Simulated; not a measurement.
# SnSi2H4Cl at 2 levels of theory: results, times and hardware

SnSi2H4Cl (SMILES [SiH2][SnH][SiH]Cl) has 8 atoms, and is taken here as neutral and with spin multiplicity 2. A run at the r²SCAN-D4/def2-SVP level (100 basis functions) finished in 5.4 s, on 2 threads of an Arm Neoverse V2.

Neighbour distances: Sn–Si 2.55 to 2.56 Å, Si–Cl 2.05 Å, Sn–H 1.79 Å, Si–H 1.47 Å. Single points, computed with an electronic-structure code. Settings: unrestricted. Each run used 2 threads of an Arm Neoverse V2.

| Method | Basis | Energy (hartree) | Wall time | Notes |
| --- | --- | --- | --- | --- |
| r²SCAN-D4 | def2-SVP (100 functions) | −1255.53719 | 5.4 s | no search from other starts; core potential |
| HF | STO-3G (58 functions) | −6991.35825 | 1.9 s |  |

No cost ratio is given, since the runs differ in settings.

The r²SCAN-D4/def2-SVP run was launched with `dft run input.yaml --threads 2 --pin off --max-ram 4350MiB --events-out events.jsonl --progress --plain --runs-dir runs`.

Times are wall-clock times, each measured once on a host shared with other jobs, which makes it rough. The times of the program are those of a development build of December 2026. Unless noted, its times include a search for a lower state from other starts. Results belong to these settings; their convergence is not shown here.
